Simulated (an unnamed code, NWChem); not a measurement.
# How long does MP2 take for C8H18?

C8H18 has 26 atoms, and is taken here with a charge of +1 and with spin multiplicity 2. A run at the MP2/MIDI! level (108 basis functions) needed 4.9 min in NWChem, on 1 thread of an Intel Xeon Platinum 8259CL (Cascade Lake).

Neighbour distances: C–C 1.52 to 1.53 Å, C–H 1.09 to 1.10 Å. Single point, computed with the unnamed code. Settings: 6-31G* (156 functions); unrestricted; density fitting; HSE06. Result: energy −314.91586 hartree.

The geometry is the same as above. Single point, run with NWChem 7.3.0. Settings: MIDI! (108 functions); unrestricted. MP2 (8 frozen orbitals) took 4.9 min on 1 thread of an Intel Xeon Platinum 8259CL (Cascade Lake). Result: energy −311.88591 hartree, correlation energy −0.73118 hartree.

The MP2/MIDI! run was launched with `nwchem calc.nw > calc.out`.

Times are wall-clock times, each measured once on a shared host, where other jobs can slow it. The results hold for the settings shown, and need not be converged.
